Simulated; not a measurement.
# Timings for C2H5LiS: PBE, CCSD(T) and more

C2H5LiS has 9 atoms, and is taken here as neutral and with spin multiplicity 1. A run at the CCSD(T)/def2-TZVPP level (193 basis functions) needed 71 s, on 2 threads of an Intel Xeon Platinum 8175M (Skylake). Every run below took under five minutes.

Neighbour distances include: C–S 1.66 Å, Li–S 2.14 Å, Li–C 2.28 Å, C–H 1.09 to 1.15 Å. Single points, run with an electronic-structure code. Settings: def2-TZVPP (193 functions). Each one ran with 2 threads of an Intel Xeon Platinum 8175M (Skylake).

| Method | Energy (hartree) | Correlation energy (hartree) | HOMO–LUMO gap (eV) | Wall time | Notes |
| --- | --- | --- | --- | --- | --- |
| PBE-D4 | −484.61016 | – | – | 3.4 s |  |
| r²SCAN-D4 | −484.82976 | – | – | 7.0 s |  |
| B3LYP-D4 | −484.95633 | – | – | 4.9 s |  |
| PBE0-D4 | −484.65438 | – | 3.48 | 5.5 s |  |
| ωB97M-V | −484.83343 | – | – | 13 s |  |
| CCSD(T) | −484.24858 | −0.64311 | – | 71 s | 7 frozen orbitals |

At the same numerical settings on the same kind of machine, r²SCAN-D4 took about 2.1 times as long as PBE-D4, ωB97M-V about 3.7 times and CCSD(T) about 21 times.

The CCSD(T) run was launched with `dft run in.yaml --threads 2 --pin off --events-out ev --progress --plain --max-ram 4352MiB`.

Each time is the wall time of a single run on a shared host, where other jobs can slow it. The program was a development build of December 2026, and later builds may differ in speed. Unless noted, its times include a search for a lower state from other starts. The results hold for the settings shown, and need not be converged.
